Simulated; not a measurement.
# Timings for CH4AlFS: r²SCAN, CCSD(T) and more

CH4AlFS (SMILES C[S][AlH][F]) has 8 atoms, and is taken here as neutral and with spin multiplicity 1. A run at the CCSD(T)/def2-TZVP level (160 basis functions) needed 38 s, on 2 threads of an Intel Xeon at 2.5 GHz (Skylake/Cascade Lake).

Neighbour distances include: Al–S 2.16 Å, C–S 1.83 Å, Al–F 1.67 Å, Al–H 1.57 Å. Single points, computed with an electronic-structure code. Each one ran with 2 threads of an Intel Xeon at 2.5 GHz (Skylake/Cascade Lake).
- PBE0 (def2-TZVPD, 202 functions; also forces): 11 s; energy −780.76975 hartree, HOMO–LUMO gap 6.50 eV, dipole 0.70 D
- CCSD(T) (def2-TZVP, 160 functions; 12 frozen orbitals): 38 s; energy −780.00989 hartree, correlation energy −0.72993 hartree

No ratio is drawn from the two times, since the runs differ in settings.

Another geometry was used too. Neighbour distances include: Al–S 2.20 Å, C–S 1.84 Å, Al–F 1.65 Å, Al–H 1.51 Å. Single point, run with an electronic-structure code. Settings: def2-SVP (84 functions); no search from other starts. r²SCAN-D4 took 2.1 s on 2 threads of an Intel Xeon at 2.5 GHz (Skylake/Cascade Lake). Result: energy −780.65060 hartree.

The CCSD(T)/def2-TZVP run was launched with `dft run input.yaml --threads 2 --pin off --max-ram 4350MiB --events-out events.jsonl --progress --plain --runs-dir runs`.

Times are wall-clock times, each measured once on a host shared with other jobs, which makes it rough. The program was a development build of December 2026, and later builds may differ in speed. Unless noted, its times include a search for a lower state from other starts. Results belong to these settings; their convergence is not shown here.
